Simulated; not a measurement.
Timings for GeSiNHF2: r²SCAN, CCSD(T) and more

GeSiNHF2 (SMILES F[SiH](F)[N+]#[Ge-]) has 6 atoms, and is taken here as neutral and with spin multiplicity 1. A run at the CCSD(T)/def2-SVP level (97 basis functions) finished in 5.1 s, on 1 thread of an Intel Xeon 6975P-C (Granite Rapids).

Neighbour distances: Ge–N 1.66 Å, Si–F 1.61 Å, Si–N 1.69 Å, Si–H 1.48 Å. Single points, run with an electronic-structure code. Hardware for each run: 1 thread of an Intel Xeon 6975P-C (Granite Rapids).

Method   Basis                       Energy (hartree)  Correlation energy (hartree)  HOMO–LUMO gap (eV)  Dipole (D)  Wall time  Notes
PBE0     def2-TZVPD (223 functions)  −2621.18832       –                             6.22                4.18        11 s       also forces
MP2      def2-TZVPP (197 functions)  −2619.54686       −1.03899                      –                   –           5.1 s      17 frozen orbitals
CCSD(T)  def2-SVP (97 functions)     −2618.66456       −0.86215                      –                   –           5.1 s      17 frozen orbitals

No ratio to PBE0/def2-TZVPD is drawn for MP2/def2-TZVPP or CCSD(T)/def2-SVP, since the runs differ in settings.

Another geometry was used too. Neighbour distances: Ge–N 1.65 Å, Si–F 1.60 Å, Si–N 1.70 Å, Si–H 1.44 Å. Single point, computed with an electronic-structure code. Settings: def2-SVP (97 functions); no search from other starts. r²SCAN-D4 took 1.4 s on 1 thread of an Intel Xeon 6975P-C (Granite Rapids). Result: energy −2620.98851 hartree, HOMO–LUMO gap 4.84 eV.

The CCSD(T)/def2-SVP run was launched with:
    dft run input.yaml --threads 1 --pin off --max-ram 2610MiB --events-out events.jsonl --progress --plain --runs-dir runs

Each time is the wall time of a single run on a shared host, where other jobs can slow it. The times of the program are those of a development build of December 2026. Unless noted, its times include a search for a lower state from other starts. The results hold for the settings shown, and need not be converged.
